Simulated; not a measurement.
The cost of calculations on BSiNH6Se

BSiNH6Se (SMILES BN.[SiH2]=[Se]) has 10 atoms, and is taken here as neutral and with spin multiplicity 1. A run at the r²SCAN-D4/def2-SVP level (108 basis functions) finished in 1.4 s, on 2 threads of an Intel Xeon at 2.7 GHz.

Neighbour distances include: Si–Se 2.10 Å, B–N 1.39 Å, Si–H 1.45 to 1.46 Å, N–H 1.01 Å. No bond of normal length joins BNH4 and SiH2Se, which come within 2.47 Å. Single points, computed with an electronic-structure code. Each one ran with 2 threads of an Intel Xeon at 2.7 GHz.

Method     Basis                     Energy (hartree)  Wall time  Notes
r²SCAN-D4  def2-SVP (108 functions)  −2773.75965       1.4 s      no search from other starts
HF         STO-3G (43 functions)     −2740.75857       0.29 s

No cost ratio is given, since the runs differ in settings.

The r²SCAN-D4/def2-SVP run was launched with:
    dft run input.yaml --threads 2 --pin off --max-ram 4350MiB --events-out events.jsonl --progress --plain --runs-dir runs

Times are wall-clock times, each measured once on a host shared with other jobs, which makes it rough. The times of the program are those of a development build of December 2026. Unless noted, its times include a search for a lower state from other starts. Results belong to these settings; their convergence is not shown here.
